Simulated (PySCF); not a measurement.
# What ωB97X-D and PBE0 cost for C7H8Ge

C7H8Ge (SMILES C#[C][GeH2][C]1(C#C)CC1) has 16 atoms, and is taken here as neutral and with spin multiplicity 1. An NMR calculation at the PBE0/pcSseg-1 level (200 basis functions) needed 33 s in PySCF, on 1 thread of an Arm Neoverse V1.

Neighbour distances: Ge–C 1.91 to 1.96 Å, C–C 1.21 to 1.52 Å, Ge–H 1.54 Å, C–H 1.07 to 1.09 Å. TDDFT calculation with polarisability, computed with PySCF 2.14.0 (with in-house routines). Settings: def2-SVPD (242 functions); density fitting; continuum solvent, chloroform. ωB97X-D (6 singlets) took 55 s on 1 thread of an Arm Neoverse V1. Result: lowest singlet excitation 6.16 eV, HOMO–LUMO gap 10.79 eV.

The geometry is the same as above. NMR calculation with field gradients, computed with PySCF 2.14.0 (with in-house routines). Settings: pcSseg-1 (200 functions); density fitting; continuum solvent, chloroform. PBE0 took 33 s on 1 thread of an Arm Neoverse V1. Result: mean C shielding 130.8 ppm, mean H shielding 29.02 ppm, HOMO–LUMO gap 7.26 eV.

Times are wall-clock times, each measured once on a host shared with other jobs, which makes it rough. The results hold for the settings shown, and need not be converged.
